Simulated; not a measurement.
How long does CCSD(T) take for CoSi6?

CoSi6 has 7 atoms, and is taken here as neutral and with spin multiplicity 2. A run at the CCSD(T)/def2-SVP level (139 basis functions) finished in 1.8 min, on 4 threads of an Arm Neoverse V1, building on an earlier run. Every run below took under five minutes.

Neighbour distances: Co–Si 2.14 to 2.79 Å, Si–Si 2.38 to 2.61 Å. Single points, computed with an electronic-structure code. Settings: unrestricted; no search from other starts. Hardware for each run: 4 threads of an Arm Neoverse V1.

Method     Basis                      Energy (hartree)  Correlation energy (hartree)  Wall time  Notes
PBE-D4     def2-TZVP (267 functions)  −3118.75036       –                             12 s       started from an earlier run
revPBE-D4  def2-TZVP (267 functions)  −3119.41923       –                             12 s       started from an earlier run
r²SCAN-D4  def2-TZVP (267 functions)  −3119.62962       –                             41 s       started from an earlier run
HF         6-31G (105 functions)      −3114.28359       –                             9.5 s
B3LYP-D4   6-31G (105 functions)      −3119.36277       –                             15 s
PBE0-D4    def2-TZVP (267 functions)  −3118.82524       –                             2.4 min    started from an earlier run
MP2        def2-TZVP (267 functions)  −3116.05687       −1.22503                      49 s       35 frozen orbitals; started from an earlier run
RPA@PBE    def2-TZVP (267 functions)  −3116.64011       −2.13311                      22 s       35 frozen orbitals; started from an earlier run
CCSD(T)    def2-SVP (139 functions)   −3115.08534       −1.04436                      1.8 min    35 frozen orbitals; started from an earlier run

At the same numerical settings on the same kind of machine, B3LYP-D4/6-31G took about 1.6 times as long as HF/6-31G. No ratio to HF/6-31G is drawn for the other higher levels, since the runs differ in settings. ⟨S²⟩ of the unrestricted determinant reaches 2.84, against 0.75 for a pure spin state. The T1 diagnostic reaches 0.097, so coupled cluster is less dependable here than usual.

The CCSD(T)/def2-SVP run was launched with:
    dft run in.yaml --threads 4 --pin off --events-out ev --progress --plain --max-ram 4787MiB

Each time is the wall time of a single run on a host shared with other jobs, which makes it rough. The times of the program are those of a development build of December 2026. Results belong to these settings; their convergence is not shown here.
